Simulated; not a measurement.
# How long does PBE0 take for CH6CuPS?

CH6CuPS has 10 atoms, and is taken here with a charge of −1 and with spin multiplicity 2. A run at the PBE0-D4/def2-TZVPD level (228 basis functions) finished in 20 s, on 4 threads of an Arm Neoverse V2, building on an earlier run. Every run below took under a minute.

Neighbour distances include: Cu–S 2.15 Å, Cu–P 2.19 Å, C–S 1.83 Å, P–H 1.42 Å. Single points, run with an electronic-structure code. Settings: def2-TZVPD (228 functions); unrestricted; no search from other starts; started from an earlier run. Each one ran with 4 threads of an Arm Neoverse V2.
- PBE-D4: 7.0 s; energy −2421.23768 hartree
- r²SCAN-D4: 27 s; energy −2421.76937 hartree
- PBE0-D4: 20 s; energy −2421.29380 hartree

No ratio to PBE-D4 is drawn for r²SCAN-D4 or PBE0-D4, because of a start from an earlier run. The highest filled level lies above zero in at least one run, where the extra charge is then held only by the finite basis.

The PBE0-D4 run was launched with `dft run in.yaml --threads 4 --pin off --events-out ev --progress --plain --max-ram 3916MiB`.

Times are wall-clock times, each measured once on a host shared with other jobs, which makes it rough. The program was a development build of December 2026, and later builds may differ in speed. Results belong to these settings; their convergence is not shown here.
